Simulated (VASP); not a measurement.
# Timings for BN: PBE, G₀W₀+BSE@PBE and more

The system is a sheet of composition BN. A run at the G₀W₀+BSE@PBE level (2 atoms, 8×8×1 k mesh) needed 37 s in VASP, with 4 MPI ranks on an Intel Xeon 6975P-C (Granite Rapids).

Cell: 2 atoms, edges of 2.502, 4.334 and 12.002 Å, angles of 90°, 90° and 30°. Single points, run with VASP 6.6.1. Settings: no spin polarisation.

| Method | Basis | k mesh | Gap (eV) | Lowest direct exciton (eV) | Wall time | Hardware | Notes |
| --- | --- | --- | --- | --- | --- | --- | --- |
| G₀W₀@PBE | PAW (B_GW, N_GW), 500 eV | 6×6×1 | 6.12 | – | 36 s | 4 MPI ranks, Intel Xeon Platinum 8488C (Sapphire Rapids) | 64 bands; screening to 80 eV; PRECFOCK = Fast |
| G₀W₀+BSE@PBE | PAW (B_GW, N_GW), 420 eV | 8×8×1 | 6.33 | 5.25 | 37 s | 4 MPI ranks, Intel Xeon 6975P-C (Granite Rapids) | 84 bands; screening to 80 eV; BSE over 2 filled and 1 empty bands; PRECFOCK = Fast in GW |

No ratio is drawn from the two times, since the runs differ in hardware and settings. The 6.12 eV of G₀W₀@PBE is a quasiparticle gap; its starting point has 4.64 eV. The exciton of G₀W₀+BSE@PBE is to be compared with that run's direct quasiparticle gap of 7.51 eV. Of the 37 s for G₀W₀+BSE@PBE, the GW step itself took 24 s and the BSE step took 1.5 s.

Another structure of this composition: 2 atoms, edges of 2.502, 4.334 and 16.002 Å, angles of 90°, 90° and 30°. Single points with forces and bands on a path, computed with VASP 6.6.1. Settings: plane waves to 520 eV with PAW (B, N); a 17×17×1 k mesh; no spin polarisation. Each run used 4 MPI ranks on an AMD EPYC 9R45 (Zen 5).

| Method | Gap (eV) | Largest force (eV/Å) | Wall time |
| --- | --- | --- | --- |
| PBE | 4.73 | 0.035 | 28 s |
| LAK | 5.12 | 0.037 | 2.1 min |

With matching settings and hardware, LAK took about 4.5 times as long as PBE. From PBE to LAK the gap goes from 4.73 to 5.12 eV. The time of LAK includes a first step with PBE, which took 13 s.

Each step of the G₀W₀+BSE@PBE run was launched with `mpirun -np 4 vasp_std > vasp.out`.

Times are wall-clock times, each measured once on a shared host, where other jobs can slow it. Gaps are read on the k mesh, which can miss the band edges. The 6×6×1 mesh is coarse, and a denser one would cost more. The results hold for the settings shown, and need not be converged.
